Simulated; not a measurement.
The cost of calculations on InSb2S4Br

The system is a crystal of composition InSb2S4Br. A run at the HSE06 level (16 atoms, 4×4×2 k mesh) needed 3.6 min, on one NVIDIA H100 GPU and 2 threads of an AMD EPYC 7R13 (Zen 3). Every run below took under five minutes.

Cell: 16 atoms, space group C2/m, edges of 10.290, 10.290 and 11.743 Å, angles of 118.9°, 118.9° and 21.7°, 24.97 Å³ per atom. Single points with forces, stress and bands on a path, computed with an electronic-structure code. Settings: no spin polarisation. Each one ran with one NVIDIA H100 GPU and 2 threads of an AMD EPYC 7R13 (Zen 3).

Method  Basis        k mesh  Gap (eV)  Pressure (GPa)  Largest force (eV/Å)  Wall time  Notes
PBE     PAW, 420 eV  8×8×4   1.52      2.3             0.264                 31 s
r²SCAN  PAW, 500 eV  8×8×4   1.79      0.9             0.044                 40 s       also fields on a grid
HSE06   PAW, 420 eV  4×4×2   2.20      0.1             0.245                 3.6 min
PBE0    PAW, 420 eV  4×4×2   2.84      0.0             0.280                 4.4 min

No ratio to PBE is drawn for r²SCAN, HSE06 or PBE0, since the runs differ in settings.

Starting cell: 16 atoms, space group C2/m, edges of 10.272, 10.272 and 11.660 Å, angles of 118.6°, 118.6° and 21.7°, 24.83 Å³ per atom. Relaxation of cell and atoms, run with an electronic-structure code. Settings: plane waves to 500 eV with PAW (an earlier set); a 2×2×2 k mesh; no spin polarisation. r²SCAN took 47 s on 6 threads of an Intel Xeon 6975P-C (Granite Rapids). Result: relaxed volume 25.78 Å³/atom, gap 1.46 eV.

The r²SCAN (relaxation) run was launched with:
    dft run input.yaml --threads 6 --pin off --max-ram 14336MiB --backend cpu --events-out ev --progress --plain --runs-dir out

Times are wall-clock times, each measured once on a host shared with other jobs, which makes it rough. Other jobs may have used the GPU too. The program was a development build of December 2026, and later builds may differ in speed. Gaps are read on the k mesh, which can miss the band edges. The 2×2×2 mesh is coarse, and a denser one would cost more. The results hold for the settings shown, and need not be converged.
